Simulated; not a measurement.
# Timings for Si2H2F2: HF and r²SCAN

Si2H2F2 (SMILES F[Si][SiH2]F) has 6 atoms, and is taken here as neutral and with spin multiplicity 3, which need not be its ground state. A run at the r²SCAN-D4/def2-SVP level (74 basis functions) needed 3.6 s, on 1 thread of an AMD EPYC 7R43 (Zen 3). Every run below took under ten seconds.

Neighbour distances: Si–Si 2.26 Å, Si–F 1.61 to 1.66 Å, Si–H 1.46 to 1.47 Å. Single points, computed with an electronic-structure code. Settings: unrestricted. Each one ran with 1 thread of an AMD EPYC 7R43 (Zen 3).

| Method | Basis | Energy (hartree) | Wall time | Notes |
| --- | --- | --- | --- | --- |
| r²SCAN-D4 | def2-SVP (74 functions) | −779.39451 | 3.6 s | no search from other starts |
| HF | STO-3G (30 functions) | −768.37848 | 0.28 s |  |

No ratio is drawn from the two times, since the runs differ in settings.

The r²SCAN-D4/def2-SVP run was launched with `dft run input.yaml --threads 1 --pin off --max-ram 2610MiB --events-out events.jsonl --progress --plain --runs-dir runs`.

Times are wall-clock times, each measured once on a host shared with other jobs, which makes it rough. The program was a development build of December 2026, and later builds may differ in speed. Unless noted, its times include a search for a lower state from other starts. The results hold for the settings shown, and need not be converged.
